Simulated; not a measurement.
# How long does HSE06 take for Si214P?

The system is a supercell of composition Si214P with a charge of −1 per cell. A run at the HSE06 level (215 atoms, 1×1×1 shifted k mesh) finished in 3.8 min, on one NVIDIA H100 GPU and 11 threads of an AMD EPYC 7R13 (Zen 3). Every run below took under five minutes.

Cell: 215 atoms, edges of 16.298 Å, angles of 90°, 20.14 Å³ per atom. Single point with forces, populations and analysis of states, computed with an electronic-structure code. Settings: plane waves to 420 eV with PAW; a 1×1×1 shifted k mesh; no spin polarisation; symmetry off. HSE06 took 3.8 min on one NVIDIA H100 GPU and 11 threads of an AMD EPYC 7R13 (Zen 3). Result: gap 0.93 eV, largest force 0.266 eV/Å.

Starting cell: 215 atoms, edges of 16.298 Å, angles of 90°, 20.14 Å³ per atom. Its atoms' positions may differ from those above. Relaxation of the atoms, computed with an electronic-structure code. Further output: populations. Settings: plane waves to 420 eV with PAW; a 1×1×1 shifted k mesh; spin-polarised; symmetry off. PBEsol took 20 s on one NVIDIA GB200 GPU and 8 threads of an Arm Neoverse V2. Result: gap 0.27 eV, net moment 2.00 μB.

The HSE06 run was launched with `dft run in.yaml --threads 11 --pin off --max-ram 161500MiB --runs-dir r --events-out ev --progress --plain --backend cuda --devices 0, --max-vram 75GiB`.

Each time is the wall time of a single run on a shared host, where other jobs can slow it. Other jobs may have used the GPU too. The times of the program are those of a development build of December 2026. With spin, its times can include a search for a lower state. Gaps lie between the cell's highest filled and lowest empty level on the k mesh. Results belong to these settings; their convergence is not shown here.
